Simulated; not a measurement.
# CH5MgSi at 7 levels of theory: results, times and hardware

CH5MgSi (SMILES [CH3][Mg][SiH2+]) has 8 atoms, and is taken here with a charge of +1 and with spin multiplicity 1. A run at the CCSD(T)/def2-TZVPP level (175 basis functions) needed 45 s, on 2 threads of an Intel Xeon at 2.7 GHz.

Neighbour distances: Mg–Si 2.76 Å, Mg–C 2.05 Å, Si–H 1.49 Å, C–H 1.09 Å. Single points, run with an electronic-structure code. Settings: def2-TZVPP (175 functions). Each run used 2 threads of an Intel Xeon at 2.7 GHz.

| Method | Energy (hartree) | Correlation energy (hartree) | HOMO–LUMO gap (eV) | Wall time | Notes |
| --- | --- | --- | --- | --- | --- |
| PBE-D4 | −530.05411 | – | – | 2.8 s |  |
| r²SCAN-D4 | −530.30235 | – | – | 4.7 s |  |
| B3LYP-D4 | −530.44599 | – | – | 3.1 s |  |
| PBE0-D4 | −530.10901 | – | 2.42 | 3.3 s |  |
| ωB97M-V | −530.32280 | – | – | 10 s |  |
| CCSD(T) | −529.59267 | −0.53535 | – | 45 s | 7 frozen orbitals |

On like hardware and at like settings, r²SCAN-D4 took about 1.7 times as long as PBE-D4, ωB97M-V about 3.6 times and CCSD(T) about 16 times.

Neighbour distances at the start: Mg–Si 2.80 Å, Mg–C 2.08 Å, Si–H 1.51 Å, C–H 1.11 Å. Geometry optimisation, run with an electronic-structure code. Settings: def2-TZVP. MP2 took 20 s on 1 thread of an Intel Xeon Platinum 8581C (Emerald Rapids). Result: energy −529.51629 hartree, correlation energy −0.46026 hartree.

The CCSD(T)/def2-TZVPP run was launched with `dft run in.yaml --threads 2 --pin off --events-out ev --progress --plain --max-ram 4352MiB`.

Times are wall-clock times, each measured once on a shared host, where other jobs can slow it. The program was a development build of December 2026, and later builds may differ in speed. Unless noted, its times include a search for a lower state from other starts. The results hold for the settings shown, and need not be converged.
